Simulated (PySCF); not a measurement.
# What PBE0 and B3LYP cost for C3H2BrOP

C3H2BrOP (SMILES Brc1cpco1) has 8 atoms, and is taken here as neutral and with spin multiplicity 1. A TDDFT calculation at the B3LYP/def2-SVPD level (164 basis functions) needed 16 s in PySCF, on 1 thread of an Arm Neoverse V2. Every run below took under a minute.

Neighbour distances include: C–Br 1.86 Å, C–P 1.71 to 1.78 Å, C–O 1.34 Å, C–C 1.36 Å. TDDFT calculation with polarisability, computed with PySCF 2.14.0 (with in-house routines). Settings: def2-SVPD (164 functions); density fitting; continuum solvent, acetonitrile. B3LYP (6 singlets) took 16 s on 1 thread of an Arm Neoverse V2. Result: lowest singlet excitation 4.99 eV, HOMO–LUMO gap 5.35 eV.

Another geometry was used too. Neighbour distances include: C–Br 1.88 Å, C–P 1.71 to 1.77 Å, C–O 1.33 to 1.34 Å, C–C 1.36 Å. TDDFT calculation with polarisability, run with PySCF 2.14.0 (with in-house routines). Settings: def2-SVPD (164 functions); density fitting. PBE0 (6 singlets and 2 triplets) took 15 s on 1 thread of an Arm Neoverse V2. Result: lowest singlet excitation 5.15 eV, HOMO–LUMO gap 5.75 eV.

Each time is the wall time of a single run on a host shared with other jobs, which makes it rough. The results hold for the settings shown, and need not be converged.
